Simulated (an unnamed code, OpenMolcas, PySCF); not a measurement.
# How long does CCSD(T) take for BNH2?

BNH2 has 4 atoms, and is taken here with a charge of +1 and with spin multiplicity 2.

Neighbour distances: B–N 1.31 Å, B–H 1.18 Å. Single points, run with the unnamed code. Settings: STO-3G (12 functions); unrestricted. Hardware for each run: 1 thread of an Arm Neoverse V1.

| Method | Energy (hartree) | Correlation energy (hartree) | Wall time | Notes |
| --- | --- | --- | --- | --- |
| PBE | −79.14821 | – | 2.0 s |  |
| SVWN5 | −78.49385 | – | 1.2 s |  |
| r²SCAN | −79.21426 | – | 6.0 s |  |
| HF | −78.82850 | – | 0.14 s |  |
| B3LYP | −79.25912 | – | 1.1 s |  |
| HSE06 | −79.15550 | – | 1.7 s |  |
| PBE0 | −79.16004 | – | 1.2 s |  |
| B2PLYP | −79.13892 | – | 2.9 s | 2 frozen orbitals |
| MP2 | −78.88612 | −0.05762 | 0.14 s | 2 frozen orbitals |
| RPA@PBE | −78.99962 | −0.19941 | 2.4 s | 2 frozen orbitals |
| CCSD(T) | −78.92453 | −0.09602 | 0.24 s | 2 frozen orbitals |
| full CI | −78.92632 | – | 0.68 s | 2 frozen orbitals |

No ratio to PBE is drawn for the higher levels, because of different settings or searches for a lower state. ⟨S²⟩ of the unrestricted determinant reaches 1.09, against 0.75 for a pure spin state. MP2 gives 60 % of the correlation energy of CCSD(T). The T1 diagnostic reaches 0.092, so coupled cluster is less dependable here than usual.

The geometry is the same as above. Single points, computed with OpenMolcas 26.06. Settings: STO-3G (12 functions). Each one ran with 1 thread of an Arm Neoverse V1.

| Method | Energy (hartree) | Notes |
| --- | --- | --- |
| PBE | −79.14821 | unrestricted |
| r²SCAN | −79.21426 | unrestricted |
| HF | −78.82850 | unrestricted |
| PBE0 | −79.16004 | unrestricted |
| CCSD(T) | −78.92457 | 2 frozen orbitals; restricted open-shell |

⟨S²⟩ of the unrestricted determinant reaches 1.09, against 0.75 for a pure spin state.

Another geometry was used too. Neighbour distances: B–N 1.45 Å, B–H 1.21 Å. Single points, computed with PySCF 2.14.0 (with in-house routines). Settings: unrestricted. Each run used 1 thread of an Arm Neoverse V1.

| Method | Basis | Energy (hartree) | Correlation energy (hartree) | Notes |
| --- | --- | --- | --- | --- |
| HF | jun-cc-pV(T+d)Z (106 functions) | −79.83538 | – | density fitting |
| ωB97X-D3(BJ) | ma-def2-TZVP (82 functions) | −80.31177 | – | density fitting |
| MP2 | jun-cc-pV(T+d)Z (106 functions) | −80.05046 | −0.21507 | 2 frozen orbitals |
| CCSD(T) | jun-cc-pV(T+d)Z (106 functions) | −80.10481 | −0.26943 | 2 frozen orbitals |

No ratio to HF/jun-cc-pV(T+d)Z is drawn for ωB97X-D3(BJ)/ma-def2-TZVP, MP2/jun-cc-pV(T+d)Z or CCSD(T)/jun-cc-pV(T+d)Z, since the runs differ in settings. MP2/jun-cc-pV(T+d)Z gives 80 % of the correlation energy of CCSD(T)/jun-cc-pV(T+d)Z. The T1 diagnostic reaches 0.073, so coupled cluster is less dependable here than usual.

The CCSD(T)/STO-3G (OpenMolcas) run was launched with `pymolcas calc.inp > calc.log`.

Each time is the wall time of a single run on a host shared with other jobs, which makes it rough. The times of the unnamed code are those of a development build of December 2026. Unless noted, its times include a search for a lower state from other starts. The results hold for the settings shown, and need not be converged.
